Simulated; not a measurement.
# Timings for C4H6OS: r²SCAN and PBE0

C4H6OS (SMILES CC(=O)C=CS) has 12 atoms, and is taken here as neutral and with spin multiplicity 3, which need not be its ground state. A run at the PBE0/def2-SVPD level (178 basis functions) finished in 17 s, on 2 threads of an Arm Neoverse V1. Every run below took under a minute.

Neighbour distances include: C–S 1.74 Å, C–O 1.23 Å, C–C 1.36 to 1.52 Å, S–H 1.37 Å. Single point, run with an electronic-structure code. Settings: def2-SVPD (178 functions); unrestricted. PBE0 took 17 s on 2 threads of an Arm Neoverse V1. Result: energy −628.64816 hartree.

Another geometry was used too. Neighbour distances include: C–S 1.72 Å, C–O 1.23 Å, C–C 1.35 to 1.51 Å, S–H 1.36 Å. Single point, run with an electronic-structure code. Settings: def2-SVP (118 functions); unrestricted; no search from other starts. r²SCAN-D4 took 7.5 s on 2 threads of an Arm Neoverse V1. Result: energy −628.88052 hartree.

The PBE0/def2-SVPD run was launched with `dft run input.yaml --threads 2 --pin off --max-ram 5220MiB --events-out events.jsonl --progress --plain --runs-dir runs`.

Times are wall-clock times, each measured once on a shared host, where other jobs can slow it. The times of the program are those of a development build of December 2026. Unless noted, its times include a search for a lower state from other starts. The results hold for the settings shown, and need not be converged.
